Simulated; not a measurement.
# The cost of calculations on InSiH3OBrCl

InSiH3OBrCl (SMILES [SiH3][O][In]([Cl])[Br]) has 8 atoms, and is taken here as neutral and with spin multiplicity 1. A run at the CCSD(T)/def2-SVP level (123 basis functions) finished in 14 s, on 4 threads of an Arm Neoverse V1.

Neighbour distances include: In–Br 2.42 Å, In–Cl 2.30 Å, In–O 1.95 Å, Si–O 1.64 Å. Single points, computed with an electronic-structure code. Settings: core potential. Hardware for each run: 4 threads of an Arm Neoverse V1.

| Method | Basis | Energy (hartree) | Correlation energy (hartree) | HOMO–LUMO gap (eV) | Dipole (D) | Wall time | Notes |
| --- | --- | --- | --- | --- | --- | --- | --- |
| BLYP-D4 | def2-TZVPP (255 functions) | −3591.20534 | – | 3.65 | – | 3.0 s |  |
| revPBE-D4 | def2-TZVPP (255 functions) | −3590.89812 | – | 3.77 | – | 2.7 s |  |
| B97M-V | def2-TZVPP (255 functions) | −3590.55583 | – | 4.27 | – | 13 s |  |
| r²SCAN-D4 | def2-TZVPP (255 functions) | −3591.19724 | – | 4.24 | 0.28 | 7.5 s | also forces |
| HSE06-D4 | def2-TZVPP (255 functions) | −3590.56797 | – | 5.20 | – | 6.0 s |  |
| LC-ωPBE | def2-TZVPP (255 functions) | −3590.64327 | – | 11.01 | – | 3.9 s |  |
| PBE0-D4 | def2-TZVPP (255 functions) | −3590.58269 | – | 5.98 | – | 6.0 s |  |
| B2PLYP | def2-TZVPP (255 functions) | −3590.33863 | – | – | – | 9.0 s | 24 frozen orbitals |
| MP2 | def2-TZVPP (255 functions) | −3588.00213 | −1.09217 | – | – | 5.5 s | 24 frozen orbitals |
| RPA@PBE | def2-TZVPP (255 functions) | −3588.51640 | −1.69162 | – | – | 8.0 s | 24 frozen orbitals |
| CCSD(T) | def2-SVP (123 functions) | −3587.00042 | −0.77840 | – | – | 14 s | 24 frozen orbitals |

On like hardware and at like settings, B2PLYP/def2-TZVPP took about 3.0 times as long as BLYP-D4/def2-TZVPP, MP2/def2-TZVPP about 1.9 times and RPA@PBE/def2-TZVPP about 2.7 times. No ratio to BLYP-D4/def2-TZVPP is drawn for r²SCAN-D4/def2-TZVPP or CCSD(T)/def2-SVP, since the runs differ in settings.

The CCSD(T)/def2-SVP run was launched with `dft run in.yaml --threads 4 --pin off --events-out ev --progress --plain --max-ram 10444MiB`.

Each time is the wall time of a single run on a host shared with other jobs, which makes it rough. The program was a development build of December 2026, and later builds may differ in speed. Unless noted, its times include a search for a lower state from other starts. The results hold for the settings shown, and need not be converged.
